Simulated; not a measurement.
# Timings for AlBH4SeO: HF and r²SCAN

AlBH4SeO has 8 atoms, and is taken here as neutral and with spin multiplicity 1. A run at the r²SCAN-D4/def2-SVP level (98 basis functions) needed 1.9 s, on 2 threads of an Arm Neoverse V1.

Neighbour distances include: B–Se 1.93 Å, Al–O 1.67 Å, B–O 1.32 Å, Se–H 1.44 Å. No bond of normal length joins AlBH2SeO, H and H, which come within 0.83 Å. Single points, computed with an electronic-structure code. Each run used 2 threads of an Arm Neoverse V1.
- r²SCAN-D4 (def2-SVP, 98 functions; no search from other starts): 1.9 s; energy −2745.98967 hartree
- HF (STO-3G, 41 functions): 0.22 s; energy −2713.15786 hartree

No ratio is drawn from the two times, since the runs differ in settings.

The r²SCAN-D4/def2-SVP run was launched with `dft run input.yaml --threads 2 --pin off --max-ram 4350MiB --events-out events.jsonl --progress --plain --runs-dir runs`.

Each time is the wall time of a single run on a shared host, where other jobs can slow it. The times of the program are those of a development build of December 2026. Unless noted, its times include a search for a lower state from other starts. The results hold for the settings shown, and need not be converged.
